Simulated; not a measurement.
# What PBEsol and r²SCAN cost for K2Sn2O3

The system is a crystal of composition K2Sn2O3. A relaxation of cell and atoms at the r²SCAN+rVV10 level (7 atoms, 6×6×4 k mesh) finished in 1.7 min, on 4 threads of an Arm Neoverse V2.

Starting cell: 7 atoms, space group C2/m, edges of 6.369, 6.369 and 6.093 Å, angles of 104.5°, 104.5° and 35°, 19.54 Å³ per atom. Relaxation of cell and atoms, computed with an electronic-structure code. Further output: fields on a grid. Settings: plane waves to 500 eV with PAW; a 6×6×4 k mesh; no spin polarisation. r²SCAN+rVV10 took 1.7 min on 4 threads of an Arm Neoverse V2. Result: relaxed volume 19.34 Å³/atom, gap 1.43 eV.

Starting cell: 7 atoms, space group P1, edges of 6.349, 6.337 and 6.104 Å, angles of 105°, 104.8° and 35.7°, 19.73 Å³ per atom. Relaxation of cell and atoms, run with an electronic-structure code. Settings: plane waves to 420 eV with PAW; a 6×6×4 k mesh; no spin polarisation. PBEsol took 5.1 min on 4 threads of an Arm Neoverse V2. Result: relaxed volume 21.39 Å³/atom, gap 2.06 eV.

The r²SCAN+rVV10 run was launched with `dft run input.yaml --threads 4 --pin off --max-ram 4608MiB --backend cpu --events-out ev --progress --plain --runs-dir out`.

Each time is the wall time of a single run on a host shared with other jobs, which makes it rough. The program was a development build of December 2026, and later builds may differ in speed. Gaps are read on the k mesh, which can miss the band edges. The results hold for the settings shown, and need not be converged.
